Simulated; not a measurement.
# Timings for Na2W2O7: PBE, r²SCAN and more

The system is a periodic cell of composition Na2W2O7. A run at the r²SCAN level (22 atoms, 6×6×4 k mesh) finished in 2.1 min, on 4 threads of an Arm Neoverse V1. Every run below took under five minutes.

Cell: 22 atoms, space group Cmc2_1, edges of 13.806, 13.806 and 5.524 Å, angles of 90°, 90° and 163.9°, 13.31 Å³ per atom. Single points with forces and stress, run with an electronic-structure code. Settings: no spin polarisation.

| Method | Basis | k mesh | Gap (eV) | Pressure (GPa) | Largest force (eV/Å) | Wall time | Hardware | Notes |
| --- | --- | --- | --- | --- | --- | --- | --- | --- |
| PBE | PAW, 420 eV | 4×4×4 | 1.92 | −5.2 | 1.209 | 17 s | 4 threads, Arm Neoverse V2 |  |
| PBEsol | PAW, 420 eV | 6×6×4 | 1.86 | −9.5 | 1.566 | 60 s | 4 threads, Arm Neoverse V1 | also populations and field gradients |
| r²SCAN | PAW, 500 eV | 6×6×4 | 2.20 | −10.4 | 1.861 | 2.1 min | 4 threads, Arm Neoverse V1 | also populations, fields on a grid and field gradients |

No ratio to PBE is drawn for r²SCAN, since the runs differ in hardware and settings. The forces show that the atoms are well away from equilibrium.

The r²SCAN run was launched with `dft run input.yaml --threads 4 --pin off --max-ram 10240MiB --backend cpu --events-out ev --progress --plain --runs-dir out`.

Times are wall-clock times, each measured once on a host shared with other jobs, which makes it rough. The times of the program are those of a development build of December 2026. Gaps are read on the k mesh, which can miss the band edges. The results hold for the settings shown, and need not be converged.
